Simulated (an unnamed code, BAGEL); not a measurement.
The cost of calculations on BGeNH5

BGeNH5 (SMILES B[N][GeH3]) has 8 atoms, and is taken here as neutral and with spin multiplicity 4, which need not be its ground state. A run at the CCSD/def2-TZVPP level (180 basis functions) finished in 2.1 min in the unnamed code, on 4 threads of an Arm Neoverse N1. Every run below took under five minutes.

Neighbour distances: Ge–N 1.80 Å, B–N 1.35 Å, Ge–H 1.52 to 1.59 Å, B–H 1.19 Å. The geometry need not be a minimum. Single point, computed with the unnamed code. Settings: def2-TZVPP (180 functions); unrestricted. CCSD (11 frozen orbitals) took 2.1 min on 4 threads of an Arm Neoverse N1. Result: energy −2157.78720 hartree, correlation energy −0.55163 hartree.

Another geometry was used too. Neighbour distances: Ge–N 1.82 Å, B–N 1.34 Å, Ge–H 1.53 to 1.54 Å, B–H 1.21 Å. Single point, run with BAGEL 1.2.2. Settings: cc-pVDZ (80 functions); unrestricted; density fitting with qzvpp-jkfit. HF took 5.7 s on 1 thread of an Intel Xeon Platinum 8259CL (Cascade Lake). Result: energy −2157.16800 hartree, dipole 6.18 D.

The CCSD/def2-TZVPP run was launched with:
    dft run in.yaml --threads 4 --pin off --events-out ev --progress --plain --max-ram 10444MiB

Times are wall-clock times, each measured once on a host shared with other jobs, which makes it rough. The unnamed code was a development build of December 2026, and later builds may differ in speed. Unless noted, its times include a search for a lower state from other starts. The results hold for the settings shown, and need not be converged.
